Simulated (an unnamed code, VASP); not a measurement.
Pt2HgAs2 at 2 levels of theory: results, times and hardware

The system is a crystal of composition Pt2HgAs2. A relaxation of cell and atoms at the r²SCAN+rVV10 level (10 atoms, 6×6×6 k mesh) needed 4.2 min in the unnamed code, on 4 threads of an Intel Xeon at 2.5 GHz (Skylake/Cascade Lake).

Starting cell: 10 atoms, space group I4/mcm, edges of 6.576 Å, angles of 98.6°, 98.6° and 134.6°, 18.69 Å³ per atom. Relaxation of cell and atoms, computed with the unnamed code. Settings: plane waves to 500 eV with PAW; a 6×6×6 k mesh; no spin polarisation. r²SCAN+rVV10 took 4.2 min on 4 threads of an Intel Xeon at 2.5 GHz (Skylake/Cascade Lake). Result: relaxed volume 18.86 Å³/atom, no gap.

The cell is the same as at the start above. Single point with forces and stress, computed with VASP 6.6.1. Settings: plane waves to 500 eV with PAW (As, Hg, Pt); a 4×4×4 k mesh; no spin polarisation; PBEsol with 1 MPI rank on an Intel Xeon. Result: no gap, pressure 0.4 GPa, largest force 0.035 eV/Å.

The r²SCAN+rVV10 run was launched with:
    dft run input.yaml --threads 4 --pin off --max-ram 4608MiB --backend cpu --events-out ev --progress --plain --runs-dir out

Times are wall-clock times, each measured once on a host shared with other jobs, which makes it rough. The times of the unnamed code are those of a development build of December 2026. Results belong to these settings; their convergence is not shown here.
